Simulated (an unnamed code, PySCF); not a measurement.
# What KT2 and PBE0 cost for C3H5BF2O

C3H5BF2O has 12 atoms, and is taken here as neutral and with spin multiplicity 1. An NMR calculation at the PBE0/pcSseg-1 level (144 basis functions) took 12 s in PySCF, on 1 thread of an Arm Neoverse V1.

Neighbour distances include: C–O 1.22 Å, B–F 1.35 Å, B–O 1.83 Å, C–C 1.49 to 1.53 Å. NMR calculations, computed with PySCF 2.14.0 (with in-house routines). Settings: density fitting. Each one ran with 1 thread of an Arm Neoverse V1.

| Method | Basis | Mean C shielding (ppm) | Mean H shielding (ppm) | HOMO–LUMO gap (eV) | Wall time | Notes |
| --- | --- | --- | --- | --- | --- | --- |
| KT2 | pcSseg-2 (322 functions) | 93.8 | 27.82 | 4.16 | 67 s |  |
| PBE0 | pcSseg-1 (144 functions) | 90.6 | 27.83 | 7.10 | 12 s | continuum solvent, methanol |

No cost ratio is given, since the runs differ in settings.

Another geometry was used too. Neighbour distances include: C–O 1.21 Å, B–F 1.35 Å, B–O 1.78 Å, C–C 1.48 to 1.53 Å. Single point, run with the unnamed code. Settings: def2-SVP (123 functions); no search from other starts. r²SCAN-D4 result: energy −416.69419 hartree.

The r²SCAN-D4/def2-SVP run was launched with `dft run input.yaml --threads 2 --pin off --max-ram 4350MiB --events-out events.jsonl --progress --plain --runs-dir runs`.

Times are wall-clock times, each measured once on a shared host, where other jobs can slow it. The unnamed code was a development build of December 2026. The results hold for the settings shown, and need not be converged.
